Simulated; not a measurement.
# The cost of calculations on CH2SSn

CH2SSn (SMILES [S-][CH]=[SnH]) has 5 atoms, and is taken here with a charge of −1 and with spin multiplicity 2. A run at the CCSD(T)/def2-SVPD level (95 basis functions) took 94 s, on 2 threads of an AMD EPYC (Zen 3). Every run below took under five minutes.

Neighbour distances: Sn–C 2.17 Å, C–S 1.68 Å, Sn–H 1.80 Å, C–H 1.11 Å. Single points, run with an electronic-structure code. Settings: unrestricted; core potential. Each run used 2 threads of an AMD EPYC (Zen 3).

| Method | Basis | Energy (hartree) | Correlation energy (hartree) | Wall time | Notes |
| --- | --- | --- | --- | --- | --- |
| MP2 | def2-TZVPPD (178 functions) | −650.56682 | −0.64392 | 54 s | 10 frozen orbitals |
| CCSD(T) | def2-SVPD (95 functions) | −650.17833 | −0.44020 | 94 s | 10 frozen orbitals |

No ratio is drawn from the two times, since the runs differ in settings. ⟨S²⟩ of the unrestricted determinant reaches 0.97, against 0.75 for a pure spin state.

Another geometry was used too. Neighbour distances: Sn–C 2.13 Å, C–S 1.68 Å, Sn–H 1.82 Å, C–H 1.10 Å. Single point, run with an electronic-structure code. Settings: def2-SVPD (95 functions); unrestricted; no search from other starts; core potential. r²SCAN-D4 took 8.1 s on 2 threads of an AMD EPYC (Zen 3). Result: energy −651.68009 hartree.

The CCSD(T)/def2-SVPD run was launched with `dft run input.yaml --threads 2 --pin off --max-ram 4350MiB --events-out events.jsonl --progress --plain --runs-dir runs`.

Times are wall-clock times, each measured once on a host shared with other jobs, which makes it rough. The program was a development build of December 2026, and later builds may differ in speed. Unless noted, its times include a search for a lower state from other starts. The results hold for the settings shown, and need not be converged.
